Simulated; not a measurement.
# Timings for KI2: PBE, RPA@PBE and more

KI2 has 3 atoms, and is taken here with a charge of −1 and with spin multiplicity 3, which need not be its ground state. A run at the RPA@PBE/def2-TZVPD level (154 basis functions) needed 4.9 s, on 4 threads of an AMD EPYC 7B13 (Zen 3), building on an earlier run. Every run below took under a minute.

Neighbour distances: I–I 3.23 Å, K–I 3.50 Å. Single points, run with an electronic-structure code. Settings: def2-TZVPD (154 functions); unrestricted; no search from other starts; core potential; started from an earlier run. Each run used 4 threads of an AMD EPYC 7B13 (Zen 3).

| Method | Energy (hartree) | Correlation energy (hartree) | Wall time | Notes |
| --- | --- | --- | --- | --- |
| PBE-D4 | −1195.22949 | – | 2.3 s |  |
| r²SCAN-D4 | −1195.66567 | – | 5.5 s |  |
| HF | −1192.60506 | – | 3.3 s |  |
| PBE0-D4 | −1195.32788 | – | 3.9 s |  |
| r²SCAN0-D4 | −1195.61729 | – | 7.5 s |  |
| ωB97X-V | −1195.35427 | – | 12 s |  |
| MP2 | −1193.76115 | −1.15606 | 4.2 s | 13 frozen orbitals |
| RPA@PBE | −1194.07553 | −1.49680 | 4.9 s | 13 frozen orbitals |

No ratio to PBE-D4 is drawn for the higher levels, because of a start from an earlier run. The highest filled level lies above zero in at least one run, where the extra charge is then held only by the finite basis.

The RPA@PBE run was launched with `dft run in.yaml --threads 4 --pin off --events-out ev --progress --plain --max-ram 3916MiB`.

Times are wall-clock times, each measured once on a shared host, where other jobs can slow it. The program was a development build of December 2026, and later builds may differ in speed. The results hold for the settings shown, and need not be converged.
